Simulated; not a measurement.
# The cost of calculations on C2H3B2F

C2H3B2F (SMILES BC#CBF) has 8 atoms, and is taken here as neutral and with spin multiplicity 1. A run at the r²SCAN-D4/def2-SVP level (85 basis functions) finished in 3.6 s, on 1 thread of an AMD EPYC 7R43 (Zen 3). Every run below took under ten seconds.

Neighbour distances: B–F 1.32 Å, C–C 1.22 Å, B–C 1.49 to 1.50 Å, B–H 1.17 to 1.18 Å. Single points, computed with an electronic-structure code. Each one ran with 1 thread of an AMD EPYC 7R43 (Zen 3).

| Method | Basis | Energy (hartree) | HOMO–LUMO gap (eV) | Wall time | Notes |
| --- | --- | --- | --- | --- | --- |
| r²SCAN-D4 | def2-SVP (85 functions) | −227.23758 | 4.32 | 3.6 s | no search from other starts |
| HF | STO-3G (28 functions) | −223.32081 | – | 0.32 s |  |

No ratio is drawn from the two times, since the runs differ in settings.

The r²SCAN-D4/def2-SVP run was launched with `dft run input.yaml --threads 1 --pin off --max-ram 2610MiB --events-out events.jsonl --progress --plain --runs-dir runs`.

Each time is the wall time of a single run on a shared host, where other jobs can slow it. The times of the program are those of a development build of December 2026. Unless noted, its times include a search for a lower state from other starts. The results hold for the settings shown, and need not be converged.
